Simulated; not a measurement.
# What PBE and CCSDT(Q) cost for AlGeHO

AlGeHO has 4 atoms, and is taken here as neutral and with spin multiplicity 3, which need not be its ground state. A run at the CCSDT(Q)/cc-pVDZ level (64 basis functions) took 80 s, on 1 thread of an Arm Neoverse V1. Every run below took under five minutes.

Neighbour distances: Al–Ge 2.42 Å, Al–O 1.65 Å, O–H 0.95 Å. Single points, computed with an electronic-structure code. Each run used 1 thread of an Arm Neoverse V1.

| Method | Basis | Energy (hartree) | Correlation energy (hartree) | Dipole (D) | Wall time | Notes |
| --- | --- | --- | --- | --- | --- | --- |
| PBE | cc-pVDZ (64 functions) | −2394.70136 | – | – | 2.5 s | unrestricted |
| r²SCAN | cc-pVDZ (64 functions) | −2395.15570 | – | 3.37 | 7.5 s | unrestricted; also forces |
| HF | cc-pVDZ (64 functions) | −2392.72317 | – | – | 1.9 s | unrestricted |
| B3LYP | cc-pVDZ (64 functions) | −2395.29489 | – | – | 3.4 s | unrestricted |
| BHLYP | cc-pVDZ (64 functions) | −2395.17537 | – | – | 3.1 s | unrestricted |
| HSE06 | cc-pVDZ (64 functions) | −2394.76689 | – | – | 4.1 s | unrestricted |
| B2PLYP | cc-pVDZ (64 functions) | −2394.62994 | – | – | 3.8 s | 20 frozen orbitals; unrestricted |
| MP2 | cc-pVDZ (64 functions) | −2393.03258 | −0.30941 | – | 9.0 s | 15 frozen orbitals; unrestricted |
| RPA@PBE | cc-pVDZ (64 functions) | −2393.17627 | −0.48735 | – | 3.7 s | 20 frozen orbitals; unrestricted |
| MRCISD+Q(10,10) | cc-pVDZ (64 functions) | −2393.04818 | – | – | 2.0 min | frozen core; restricted open-shell |
| CCSD(T) | cc-pVDZ (64 functions) | −2393.04942 | −0.32625 | – | 16 s | 20 frozen orbitals; unrestricted; also forces |
| CCSDT | STO-3G (33 functions) | −2382.37859 | −0.10252 | – | 32 s | no frozen orbitals; unrestricted; density fitting; scalar-relativistic |
| CCSDT(Q) | cc-pVDZ (64 functions) | −2393.05180 | −0.32863 | – | 80 s | 20 frozen orbitals; unrestricted |

No ratio to PBE/cc-pVDZ is drawn for the higher levels, because of different settings or searches for a lower state. CCSDT(Q)/cc-pVDZ lies 2.38 millihartree below CCSD(T)/cc-pVDZ.

The CCSDT(Q)/cc-pVDZ run was launched with `dft run in.yaml --threads 1 --pin off --events-out ev --progress --plain --max-ram 2393MiB`.

Each time is the wall time of a single run on a shared host, where other jobs can slow it. The times of the program are those of a development build of December 2026. Unless noted, its times include a search for a lower state from other starts. The results hold for the settings shown, and need not be converged.
